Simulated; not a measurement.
# The cost of calculations on PNHF

PNHF has 4 atoms, and is taken here with a charge of −1 and with spin multiplicity 2. A run at the CCSD(T)/def2-SVPD level (75 basis functions) finished in 5.7 s, on 1 thread of an AMD EPYC 9R45 (Zen 5).

Neighbour distances: P–F 1.79 Å, P–N 1.57 Å, P–H 1.47 Å. Single points, computed with an electronic-structure code. Settings: unrestricted. Hardware for each run: 1 thread of an AMD EPYC 9R45 (Zen 5).

| Method | Basis | Energy (hartree) | Correlation energy (hartree) | Wall time | Notes |
| --- | --- | --- | --- | --- | --- |
| PBE0 | def2-TZVPD (129 functions) | −496.34065 | – | 2.1 s | also forces |
| MP2 | def2-TZVPPD (142 functions) | −495.86683 | −0.59592 | 2.5 s | 7 frozen orbitals |
| CCSD(T) | def2-SVPD (75 functions) | −495.48885 | −0.52925 | 5.7 s | 7 frozen orbitals |

No ratio to PBE0/def2-TZVPD is drawn for MP2/def2-TZVPPD or CCSD(T)/def2-SVPD, since the runs differ in settings.

Another geometry was used too. Neighbour distances: P–F 1.82 Å, P–N 1.52 Å, P–H 1.45 Å. Single point, run with an electronic-structure code. Settings: def2-SVPD (75 functions); unrestricted; no search from other starts. r²SCAN-D4 took 1.2 s on 1 thread of an AMD EPYC 9R45 (Zen 5). Result: energy −496.22714 hartree.

The CCSD(T)/def2-SVPD run was launched with `dft run input.yaml --threads 1 --pin off --max-ram 2610MiB --events-out events.jsonl --progress --plain --runs-dir runs`.

Times are wall-clock times, each measured once on a shared host, where other jobs can slow it. The times of the program are those of a development build of December 2026. Unless noted, its times include a search for a lower state from other starts. The results hold for the settings shown, and need not be converged.
